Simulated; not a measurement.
# How long does CCSD(T) take for C3H6O2Si?

C3H6O2Si has 12 atoms, and is taken here as neutral and with spin multiplicity 1. A run at the CCSD(T)/def2-TZVPP level (281 basis functions) finished in 5.5 min, on 4 threads of an Arm Neoverse V1. Every run below took under ten minutes.

Neighbour distances include: Si–O 1.73 Å, Si–C 1.85 Å, C–O 1.21 to 1.29 Å, C–C 1.47 Å. Single points, run with an electronic-structure code. Each one ran with 4 threads of an Arm Neoverse V1.

| Method | Basis | Energy (hartree) | Correlation energy (hartree) | HOMO–LUMO gap (eV) | Dipole (D) | Wall time | Notes |
| --- | --- | --- | --- | --- | --- | --- | --- |
| PBE-D4 | def2-TZVPP (281 functions) | −557.45836 | – | 1.73 | 3.74 | 3.1 s | also forces |
| r²SCAN-D4 | def2-TZVPP (281 functions) | −557.74392 | – | 2.24 | 3.74 | 6.0 s | also forces |
| B3LYP-D4 | def2-TZVPP (281 functions) | −557.95690 | – | 3.89 | 3.73 | 6.0 s | also forces |
| PBE0-D4 | def2-TZVPP (281 functions) | −557.49082 | – | 4.31 | – | 3.6 s |  |
| ωB97X-V | def2-TZVPP (281 functions) | −557.78402 | – | 9.20 | – | 9.5 s |  |
| B2PLYP | def2-TZVPP (281 functions) | −557.59264 | – | – | – | 8.5 s | 10 frozen orbitals |
| MP2 | def2-QZVPP (535 functions) | −556.96128 | −1.12264 | – | – | 36 s | 10 frozen orbitals |
| CCSD(T) | def2-TZVPP (281 functions) | −556.95276 | −1.13580 | – | – | 5.5 min | 10 frozen orbitals |

On like hardware and at like settings, r²SCAN-D4/def2-TZVPP took about 2.0 times as long as PBE-D4/def2-TZVPP, and B3LYP-D4/def2-TZVPP about 2.0 times. No ratio to PBE-D4/def2-TZVPP is drawn for the other higher levels, since the runs differ in settings.

The CCSD(T)/def2-TZVPP run was launched with `dft run in.yaml --threads 4 --pin off --events-out ev --progress --plain --max-ram 10444MiB`.

Each time is the wall time of a single run on a host shared with other jobs, which makes it rough. The times of the program are those of a development build of December 2026. Unless noted, its times include a search for a lower state from other starts. The results hold for the settings shown, and need not be converged.
